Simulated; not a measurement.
# The cost of calculations on CBN

CBN has 3 atoms, and is taken here as neutral and with spin multiplicity 1. A run at the CCSD(T)/def2-QZVPP level (171 basis functions) finished in 15 s, on 1 thread of an Arm Neoverse V2. Every run below took under a minute.

Neighbour distances: C–N 1.17 Å, B–C 1.45 Å. Single points, computed with an electronic-structure code.

| Method | Basis | Energy (hartree) | Correlation energy (hartree) | Wall time | Hardware | Notes |
| --- | --- | --- | --- | --- | --- | --- |
| PBE | cc-pVDZ (42 functions) | −117.39836 | – | 4.8 s | 1 thread, Arm Neoverse V1 | unrestricted |
| r²SCAN | cc-pVDZ (42 functions) | −117.48034 | – | 6.0 s | 1 thread, Arm Neoverse V1 | unrestricted |
| HF | cc-pVDZ (42 functions) | −116.88064 | – | 0.81 s | 1 thread, Arm Neoverse V1 | unrestricted |
| B3LYP | cc-pVDZ (42 functions) | −117.55525 | – | 2.4 s | 1 thread, Arm Neoverse V1 | unrestricted |
| PBE0 | cc-pVDZ (42 functions) | −117.40138 | – | 2.4 s | 1 thread, Arm Neoverse V1 | unrestricted |
| ωB97M-V | cc-pVDZ (42 functions) | −117.52162 | – | 4.0 s | 1 thread, Arm Neoverse V1 | unrestricted |
| PBE-QIDH | cc-pVDZ (42 functions) | −117.35595 | – | 3.9 s | 1 thread, Arm Neoverse V1 | 3 frozen orbitals; unrestricted |
| MP2 | cc-pVDZ (42 functions) | −117.25182 | −0.33182 | 0.33 s | 1 thread, Arm Neoverse V1 | 3 frozen orbitals; scalar-relativistic |
| RPA@PBE | cc-pVDZ (42 functions) | −117.37441 | −0.51906 | 6.0 s | 1 thread, Arm Neoverse V1 | 3 frozen orbitals; unrestricted |
| CCSD(T) | cc-pVDZ (42 functions) | −117.24122 | −0.36955 | 0.66 s | 1 thread, Arm Neoverse V1 | 3 frozen orbitals |
| CCSD(T) | def2-QZVPP (171 functions) | −117.36742 | −0.46056 | 15 s | 1 thread, Arm Neoverse V2 | 3 frozen orbitals |
| CCSDT(Q) | cc-pVDZ (42 functions) | −117.24377 | −0.37210 | 8.5 s | 1 thread, Arm Neoverse V1 | 3 frozen orbitals |

No ratio to PBE/cc-pVDZ is drawn for the higher levels, because of different hardware or settings or searches for a lower state. ⟨S²⟩ of the unrestricted determinant reaches 0.65, against 0.00 for a pure spin state. CCSDT(Q)/cc-pVDZ lies 2.55 millihartree below CCSD(T)/cc-pVDZ.

The CCSD(T)/def2-QZVPP run was launched with `dft run in.yaml --threads 1 --pin off --events-out ev --progress --plain --max-ram 2393MiB`.

Each time is the wall time of a single run on a shared host, where other jobs can slow it. The times of the program are those of a development build of December 2026. Unless noted, its times include a search for a lower state from other starts. The results hold for the settings shown, and need not be converged.
